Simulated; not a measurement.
# Timings for CH5BeFSi: r²SCAN and PBE0

CH5BeFSi (SMILES [F][Be][CH2][SiH3]) has 9 atoms, and is taken here as neutral and with spin multiplicity 3, which need not be its ground state. A run at the PBE0/def2-TZVPD level (187 basis functions) needed 60 s, on 1 thread of an Arm Neoverse V1.

Neighbour distances include: Si–C 1.88 Å, Be–F 1.39 Å, Be–C 1.66 Å, Si–H 1.49 Å. Single point, computed with an electronic-structure code. Settings: def2-TZVPD (187 functions); unrestricted. PBE0 took 60 s on 1 thread of an Arm Neoverse V1. Result: energy −444.80596 hartree.

Another geometry was used too. Neighbour distances include: Si–C 1.90 Å, Be–F 1.38 Å, Be–C 1.71 Å, Si–H 1.47 Å. Single point, run with an electronic-structure code. Settings: def2-SVP (80 functions); unrestricted; no search from other starts. r²SCAN-D4 took 5.7 s on 1 thread of an Arm Neoverse V1. Result: energy −444.70561 hartree.

The PBE0/def2-TZVPD run was launched with `dft run input.yaml --threads 1 --pin off --max-ram 2610MiB --events-out events.jsonl --progress --plain --runs-dir runs`.

Each time is the wall time of a single run on a host shared with other jobs, which makes it rough. The times of the program are those of a development build of December 2026. Unless noted, its times include a search for a lower state from other starts. The results hold for the settings shown, and need not be converged.
